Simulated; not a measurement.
# The cost of calculations on CuTe2

CuTe2 has 3 atoms, and is taken here with a charge of +1 and with spin multiplicity 1. A run at the HSE06-D4/def2-TZVP level (145 basis functions) finished in 6.5 s, on 2 threads of an Arm Neoverse V2, building on an earlier run.

Neighbour distances: Te–Te 2.82 Å, Cu–Te 2.46 Å. Single points, computed with an electronic-structure code. Settings: def2-TZVP (145 functions); no search from other starts; core potential; started from an earlier run. Each run used 2 threads of an Arm Neoverse V2.

| Method | Energy (hartree) | HOMO–LUMO gap (eV) | Wall time |
| --- | --- | --- | --- |
| BLYP-D4 | −2176.37105 | – | 3.3 s |
| PBE-D4 | −2176.11210 | – | 3.1 s |
| B97M-V | −2175.98707 | 0.08 | 13 s |
| r²SCAN-D4 | −2176.54763 | – | 7.0 s |
| BHLYP-D4 | −2176.16785 | 2.91 | 12 s |
| HSE06-D4 | −2176.12102 | 0.59 | 6.5 s |
| PBE0-D4 | −2176.12629 | 1.33 | 6.5 s |

No ratio to PBE-D4 is drawn for the higher levels, because of a start from an earlier run.

The HSE06-D4 run was launched with `dft run in.yaml --threads 2 --pin off --events-out ev --progress --plain --max-ram 4352MiB`.

Times are wall-clock times, each measured once on a shared host, where other jobs can slow it. The times of the program are those of a development build of December 2026. Results belong to these settings; their convergence is not shown here.
